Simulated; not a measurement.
How long does LC-ωPBE take for GeH3Se3F?

GeH3Se3F has 8 atoms, and is taken here with a charge of +1 and with spin multiplicity 2. A run at the LC-ωPBE/def2-TZVPD level (292 basis functions) needed 49 s, on 4 threads of an Arm Neoverse V2.

Neighbour distances: Ge–Se 2.34 Å, Ge–F 1.74 Å, Se–H 1.47 Å. Single points, computed with an electronic-structure code. Each run used 4 threads of an Arm Neoverse V2.

Method       Basis                        Energy (hartree)  Wall time  Notes
BLYP-D3(BJ)  aug-cc-pVDZ (194 functions)  −9383.15941       54 s       unrestricted; also forces
LC-ωPBE      def2-TZVPD (292 functions)   −9381.82252       49 s       unrestricted
ωB97         pcseg-2 (244 functions)      −9383.91352       58 s       restricted open-shell; also forces

No ratio to BLYP-D3(BJ)/aug-cc-pVDZ is drawn for LC-ωPBE/def2-TZVPD or ωB97/pcseg-2, since the runs differ in settings.

The LC-ωPBE/def2-TZVPD run was launched with:
    dft run in.yaml --threads 4 --pin off --events-out ev --progress --plain --max-ram 11315MiB

Times are wall-clock times, each measured once on a host shared with other jobs, which makes it rough. The times of the program are those of a development build of December 2026. Unless noted, its times include a search for a lower state from other starts. Results belong to these settings; their convergence is not shown here.
